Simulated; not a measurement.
# AlB2NH3: results and run times by method

AlB2NH3 (SMILES [AlH2][B]1B[N]1) has 7 atoms, and is taken here as neutral and with spin multiplicity 2. A run at the r²SCAN-D4/def2-SVP level (75 basis functions) finished in 4.2 s, on 1 thread of an Arm Neoverse V1. Every run below took under ten seconds.

Neighbour distances include: Al–B 2.05 Å, B–N 1.35 to 1.37 Å, B–B 1.68 Å, Al–H 1.57 Å. Single points, run with an electronic-structure code. Settings: unrestricted. Hardware for each run: 1 thread of an Arm Neoverse V1.

| Method | Basis | Energy (hartree) | Wall time | Notes |
| --- | --- | --- | --- | --- |
| r²SCAN-D4 | def2-SVP (75 functions) | −348.37149 | 4.2 s | no search from other starts |
| HF | STO-3G (27 functions) | −343.19152 | 0.18 s |  |

No ratio is drawn from the two times, since the runs differ in settings.

The r²SCAN-D4/def2-SVP run was launched with `dft run input.yaml --threads 1 --pin off --max-ram 2610MiB --events-out events.jsonl --progress --plain --runs-dir runs`.

Times are wall-clock times, each measured once on a shared host, where other jobs can slow it. The times of the program are those of a development build of December 2026. Unless noted, its times include a search for a lower state from other starts. The results hold for the settings shown, and need not be converged.
